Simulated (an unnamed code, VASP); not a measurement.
# NaTl3S2 at 2 levels of theory: results, times and hardware

The system is a crystal of composition NaTl3S2. A relaxation of cell and atoms at the r²SCAN+rVV10 level (12 atoms, 6×2×4 k mesh) finished in 78 s in the unnamed code, on 4 threads of an Intel Xeon 6975P-C (Granite Rapids).

Starting cell: 12 atoms, space group Pmc2_1, edges of 4.424, 10.413 and 6.875 Å, angles of 90°, 26.39 Å³ per atom. Relaxation of cell and atoms, computed with the unnamed code. Settings: plane waves to 500 eV with PAW; a 6×2×4 k mesh; no spin polarisation. r²SCAN+rVV10 took 78 s on 4 threads of an Intel Xeon 6975P-C (Granite Rapids). Result: relaxed volume 26.74 Å³/atom, gap 0.92 eV.

The cell is the same as at the start above. Single point with forces, stress and fields on a grid, computed with VASP 6.6.1. Settings: plane waves to 500 eV with PAW (Na_pv, S, Tl_d); a 6×2×4 k mesh; no spin polarisation; PBEsol. Result: gap 0.59 eV, pressure 0.0 GPa, largest force 0.012 eV/Å.

The r²SCAN+rVV10 run was launched with `dft run input.yaml --threads 4 --pin off --max-ram 4608MiB --backend cpu --events-out ev --progress --plain --runs-dir out`.

Times are wall-clock times, each measured once on a host shared with other jobs, which makes it rough. The unnamed code was a development build of December 2026, and later builds may differ in speed. Gaps are read on the k mesh, which can miss the band edges. The results hold for the settings shown, and need not be converged.
